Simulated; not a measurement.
# C2H3ClFGeN at 11 levels of theory: results, times and hardware

C2H3ClFGeN (SMILES [CH3][Ge]([F])([Cl])[C]#N) has 9 atoms, and is taken here as neutral and with spin multiplicity 1. A run at the CCSD(T)/def2-TZVPP level (256 basis functions) took 5.7 min, on 4 threads of an Arm Neoverse V2. Every run below took under ten minutes.

Neighbour distances include: Ge–Cl 2.12 Å, Ge–F 1.72 Å, Ge–C 1.92 Å, C–N 1.15 Å. Single points, run with an electronic-structure code. Hardware for each run: 4 threads of an Arm Neoverse V2.

| Method | Basis | Energy (hartree) | Correlation energy (hartree) | HOMO–LUMO gap (eV) | Dipole (D) | Wall time | Notes |
| --- | --- | --- | --- | --- | --- | --- | --- |
| LDA | def2-TZVPP (256 functions) | −2763.56326 | – | 6.05 | – | 1.4 s |  |
| BLYP-D4 | def2-TZVPP (256 functions) | −2770.03164 | – | 6.18 | – | 2.4 s |  |
| B97M-V | def2-TZVPP (256 functions) | −2769.46361 | – | 6.93 | – | 10 s |  |
| r²SCAN-D4 | def2-TZVPP (256 functions) | −2769.85832 | – | 6.75 | 4.04 | 6.0 s | also forces |
| HSE06-D4 | def2-TZVPP (256 functions) | −2769.33123 | – | 7.82 | – | 4.7 s |  |
| PBE0-D4 | def2-TZVPP (256 functions) | −2769.34967 | – | 8.61 | – | 4.2 s |  |
| r²SCAN0-D4 | def2-TZVPP (256 functions) | −2769.80318 | – | 8.96 | – | 7.0 s |  |
| B2PLYP | def2-TZVPP (256 functions) | −2769.36071 | – | – | – | 8.0 s | 18 frozen orbitals |
| MP2 | def2-QZVPP (477 functions) | −2768.04258 | −1.53033 | – | – | 30 s | 18 frozen orbitals |
| RPA@PBE | def2-TZVPP (256 functions) | −2768.20948 | −1.84434 | – | – | 7.0 s | 18 frozen orbitals |
| CCSD(T) | def2-TZVPP (256 functions) | −2767.71356 | −1.26584 | – | – | 5.7 min | 18 frozen orbitals |

With matching settings and hardware, B2PLYP/def2-TZVPP took about 5.5 times as long as LDA/def2-TZVPP, RPA@PBE/def2-TZVPP about 4.8 times and CCSD(T)/def2-TZVPP about 240 times. No ratio to LDA/def2-TZVPP is drawn for r²SCAN-D4/def2-TZVPP or MP2/def2-QZVPP, since the runs differ in settings.

The CCSD(T)/def2-TZVPP run was launched with `dft run in.yaml --threads 4 --pin off --events-out ev --progress --plain --max-ram 10444MiB`.

Times are wall-clock times, each measured once on a host shared with other jobs, which makes it rough. The times of the program are those of a development build of December 2026. Unless noted, its times include a search for a lower state from other starts. Results belong to these settings; their convergence is not shown here.
